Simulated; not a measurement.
# How long does CCSD(T) take for GaSiNCl2?

GaSiNCl2 (SMILES Cl[Si](Cl)=[N][Ga]) has 5 atoms, and is taken here as neutral and with spin multiplicity 1. A run at the CCSD(T)/def2-SVP level (100 basis functions) needed 8.7 s, on 1 thread of an Intel Xeon Platinum 8488C (Sapphire Rapids). Every run below took under a minute.

Neighbour distances: Ga–N 1.86 Å, Si–Cl 2.05 Å, Si–N 1.58 Å. Single points, computed with an electronic-structure code. Each one ran with 1 thread of an Intel Xeon Platinum 8488C (Sapphire Rapids).
- PBE0 (def2-TZVPD, 226 functions; also forces): 15 s; energy −3188.92911 hartree, HOMO–LUMO gap 5.07 eV, dipole 0.57 D
- MP2 (def2-TZVPP, 205 functions; 25 frozen orbitals): 11 s; energy −3186.67927 hartree, correlation energy −0.88332 hartree
- CCSD(T) (def2-SVP, 100 functions; 25 frozen orbitals): 8.7 s; energy −3185.80215 hartree, correlation energy −0.74861 hartree

No ratio to PBE0/def2-TZVPD is drawn for MP2/def2-TZVPP or CCSD(T)/def2-SVP, since the runs differ in settings.

Another geometry was used too. Neighbour distances: Ga–N 1.93 Å, Si–Cl 2.02 Å, Si–N 1.61 Å. Single point, computed with an electronic-structure code. Settings: def2-SVP (100 functions); no search from other starts. r²SCAN-D4 took 2.3 s on 1 thread of an Intel Xeon Platinum 8488C (Sapphire Rapids). Result: energy −3188.81184 hartree, HOMO–LUMO gap 3.98 eV.

The CCSD(T)/def2-SVP run was launched with `dft run input.yaml --threads 1 --pin off --max-ram 2610MiB --events-out events.jsonl --progress --plain --runs-dir runs`.

Times are wall-clock times, each measured once on a host shared with other jobs, which makes it rough. The times of the program are those of a development build of December 2026. Unless noted, its times include a search for a lower state from other starts. The results hold for the settings shown, and need not be converged.
